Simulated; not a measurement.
Timings for Ca2PbS3: PBE and r²SCAN

The system is a crystal of composition Ca2PbS3. A run at the r²SCAN level (6 atoms, 8×8×8 k mesh) finished in 17 s, on 2 threads of an Arm Neoverse V2. Every run below took under a minute.

Cell: 6 atoms, space group I4/mmm, edges of 9.176 Å, angles of 154.1°, 154.1° and 36.9°, 24.46 Å³ per atom. Single points with forces, stress and bands on a path, run with an electronic-structure code. Settings: an 8×8×8 k mesh; no spin polarisation. Hardware for each run: 2 threads of an Arm Neoverse V2.

Method  Basis        Gap (eV)  Pressure (GPa)  Largest force (eV/Å)  Wall time
PBE     PAW, 420 eV  1.25      0.7             0.032                 7.7 s
r²SCAN  PAW, 500 eV  1.53      0.0             0.004                 17 s

No cost ratio is given, since the runs differ in settings.

The r²SCAN run was launched with:
    dft run input.yaml --threads 2 --pin off --max-ram 3686MiB --backend cpu --events-out ev --progress --plain --runs-dir out

Times are wall-clock times, each measured once on a host shared with other jobs, which makes it rough. The times of the program are those of a development build of December 2026. Gaps are read on the k mesh, which can miss the band edges. The results hold for the settings shown, and need not be converged.
